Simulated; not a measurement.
# The cost of calculations on Ca5

Ca5 has 5 atoms, and is taken here with a charge of −1 and with spin multiplicity 2. A run at the CCSD(T)/def2-SVPD level (135 basis functions) needed 61 s, on 4 threads of an Intel Xeon 6975P-C (Granite Rapids), building on an earlier run. Every run below took under five minutes.

Neighbour distances: Ca–Ca 3.78 to 3.90 Å. Single points, computed with an electronic-structure code. Settings: unrestricted; no search from other starts. Each run used 4 threads of an Intel Xeon 6975P-C (Granite Rapids).

| Method | Basis | Energy (hartree) | Correlation energy (hartree) | Wall time | Notes |
| --- | --- | --- | --- | --- | --- |
| PBE | def2-TZVPD (180 functions) | −3386.80554 | – | 10 s | started from an earlier run; also forces |
| revPBE | def2-TZVPD (180 functions) | −3387.39382 | – | 11 s | started from an earlier run |
| r²SCAN | def2-TZVPD (180 functions) | −3387.70302 | – | 33 s | started from an earlier run |
| HF | STO-3G (65 functions) | −3349.84936 | – | 0.75 s |  |
| PBE0 | def2-TZVPD (180 functions) | −3387.02470 | – | 16 s | started from an earlier run |
| ωB97X-V | def2-TZVPD (180 functions) | −3387.40774 | – | 30 s | started from an earlier run |
| PBE-QIDH | def2-TZVPD (180 functions) | −3386.51389 | – | 19 s | 25 frozen orbitals; started from an earlier run |
| MP2 | def2-TZVPD (180 functions) | −3384.77741 | −0.99696 | 10 s | 25 frozen orbitals; started from an earlier run |
| CCSD(T) | def2-SVPD (135 functions) | −3384.11515 | −0.75623 | 61 s | 25 frozen orbitals; started from an earlier run |

No ratio to PBE/def2-TZVPD is drawn for the higher levels, since the runs differ in settings. The highest filled level lies above zero in at least one run, where the extra charge is then held only by the finite basis. ⟨S²⟩ of the unrestricted determinant reaches 3.23, against 0.75 for a pure spin state. The T1 diagnostic reaches 0.085, so coupled cluster is less dependable here than usual.

The CCSD(T)/def2-SVPD run was launched with `dft run in.yaml --threads 4 --pin off --events-out ev --progress --plain --max-ram 4787MiB`.

Times are wall-clock times, each measured once on a host shared with other jobs, which makes it rough. The program was a development build of December 2026, and later builds may differ in speed. The results hold for the settings shown, and need not be converged.
